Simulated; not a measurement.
# Timings for C5H9BSSi: r²SCAN, CCSD(T) and more

C5H9BSSi (SMILES Bc1cc([SiH2]C)cs1) has 17 atoms, and is taken here as neutral and with spin multiplicity 1. A run at the CCSD(T)/def2-SVP level (165 basis functions) needed 17 s, on 4 threads of an AMD EPYC 9R45 (Zen 5).

Neighbour distances include: C–S 1.71 to 1.75 Å, Si–C 1.88 to 1.89 Å, C–C 1.39 to 1.42 Å, B–C 1.52 Å. Single points, computed with an electronic-structure code. Each one ran with 4 threads of an AMD EPYC 9R45 (Zen 5).

| Method | Basis | Energy (hartree) | Correlation energy (hartree) | Wall time | Notes |
| --- | --- | --- | --- | --- | --- |
| MP2 | def2-TZVPP (396 functions) | −907.03176 | −1.21000 | 6.0 s | 16 frozen orbitals |
| CCSD(T) | def2-SVP (165 functions) | −906.43642 | −1.09715 | 17 s | 16 frozen orbitals |

No cost ratio is given, since the runs differ in settings.

Another geometry was used too. Neighbour distances include: C–S 1.71 to 1.75 Å, Si–C 1.88 to 1.90 Å, C–C 1.37 to 1.41 Å, B–C 1.52 Å. Single point, run with an electronic-structure code. Settings: def2-SVP (165 functions); no search from other starts. r²SCAN-D4 took 0.91 s on 4 threads of an AMD EPYC 9R45 (Zen 5). Result: energy −907.91001 hartree.

The CCSD(T)/def2-SVP run was launched with `dft run input.yaml --threads 4 --pin off --max-ram 7830MiB --events-out events.jsonl --progress --plain --runs-dir runs`.

Times are wall-clock times, each measured once on a host shared with other jobs, which makes it rough. The program was a development build of December 2026, and later builds may differ in speed. Unless noted, its times include a search for a lower state from other starts. Results belong to these settings; their convergence is not shown here.
